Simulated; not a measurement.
# MnCoSi2 at 3 levels of theory: results, times and hardware

The system is a crystal of composition MnCoSi2. A run at the r²SCAN level (8 atoms, 8×8×8 k mesh) finished in 6.3 min, on 4 threads of an Intel Xeon Platinum 8488C (Sapphire Rapids). Every run below took under ten minutes.

Cell: 8 atoms, space group P2_1, edges of 4.490, 4.435 and 4.494 Å, angles of 90°, 90.5° and 90°, 11.18 Å³ per atom. Single points with forces, stress, bands on a path, DOS, Bader charges, populations and fields on a grid, run with an electronic-structure code. Settings: an 8×8×8 k mesh; spin-polarised. Hardware for each run: 4 threads of an Intel Xeon Platinum 8488C (Sapphire Rapids).

| Method | Basis | Gap (eV) | Pressure (GPa) | Largest force (eV/Å) | Net moment (μB) | Wall time | Notes |
| --- | --- | --- | --- | --- | --- | --- | --- |
| LDA | PAW, 420 eV | none | −12.1 | 0.140 | 0.00 | 3.4 min |  |
| PBE | PAW, 420 eV | none | 0.0 | 0.002 | 0.23 | 2.0 min | started from an earlier run |
| r²SCAN | PAW, 500 eV | none | −3.7 | 0.100 | 0.00 | 6.3 min |  |

No ratio to PBE is drawn for r²SCAN, since the runs differ in settings.

The r²SCAN run was launched with `dft run input.yaml --threads 4 --pin off --max-ram 8192MiB --backend cpu --events-out ev --progress --plain --runs-dir out`.

Times are wall-clock times, each measured once on a host shared with other jobs, which makes it rough. The program was a development build of December 2026, and later builds may differ in speed. With spin, its times can include a search for a lower state. Some runs may not have reached the lowest state. The results hold for the settings shown, and need not be converged.
